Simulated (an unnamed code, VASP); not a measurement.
What r²SCAN cost for NH4Br

The system is a crystal of composition NH4Br. A relaxation of cell and atoms at the r²SCAN+rVV10 level (6 atoms, 8×8×8 k mesh) needed 9.0 min in VASP, with 1 MPI rank on an AMD EPYC (Zen 5).

Starting cell: 6 atoms, space group F-43m, edges of 4.000 Å, angles of 60°, 7.54 Å³ per atom. Relaxation of cell and atoms, run with VASP 6.6.1. Settings: plane waves to 660 eV with PAW (Br, H, N); an 8×8×8 k mesh; no spin polarisation. r²SCAN+rVV10 took 9.0 min with 1 MPI rank on an AMD EPYC (Zen 5). Result: relaxed volume 8.00 Å³/atom, no gap.

The time of r²SCAN+rVV10 includes a first relaxation with PBE, which took 63 s.

Starting cell: 6 atoms, space group F-43m, edges of 4.560 Å, angles of 60°, 11.18 Å³ per atom. Relaxation of cell and atoms, computed with the unnamed code. Further output: fields on a grid. Settings: plane waves to 420 eV with PAW; a 6×6×6 k mesh; no spin polarisation; PBEsol. Result: relaxed volume 7.54 Å³/atom, no gap.

Each step of the r²SCAN+rVV10 run was launched with:
    mpirun -np 1 vasp_std > vasp.out

Each time is the wall time of a single run on a host shared with other jobs, which makes it rough. Results belong to these settings; their convergence is not shown here.
